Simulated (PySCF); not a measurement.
# C3H10O3Si at 3 levels of theory: results, times and hardware

C3H10O3Si (SMILES COC(OC)O[SiH3]) has 17 atoms, and is taken here as neutral and with spin multiplicity 1. An NMR calculation at the PBE0/pcSseg-1 level (176 basis functions) finished in 19 s in PySCF, on 1 thread of an AMD EPYC 7R13 (Zen 3). Every run below took under a minute.

Neighbour distances: Si–O 1.65 Å, C–O 1.36 to 1.41 Å, Si–H 1.46 Å, C–H 1.09 to 1.12 Å. NMR calculations, computed with PySCF 2.14.0 (with in-house routines). Settings: density fitting. Each one ran with 1 thread of an AMD EPYC 7R13 (Zen 3).

| Method | Basis | Mean C shielding (ppm) | Mean H shielding (ppm) | HOMO–LUMO gap (eV) | Wall time | Notes |
| --- | --- | --- | --- | --- | --- | --- |
| BHandHLYP | STO-3G (49 functions) | 177.5 | 31.15 | 15.37 | 2.4 s |  |
| PBE0 | pcSseg-1 (176 functions) | 111.8 | 27.62 | 8.78 | 19 s | also field gradients |
| ωB97X | 6-31G (87 functions) | 133.7 | 28.93 | 13.33 | 9.5 s |  |

No ratio to BHandHLYP/STO-3G is drawn for PBE0/pcSseg-1 or ωB97X/6-31G, since the runs differ in settings.

Times are wall-clock times, each measured once on a host shared with other jobs, which makes it rough. The results hold for the settings shown, and need not be converged.
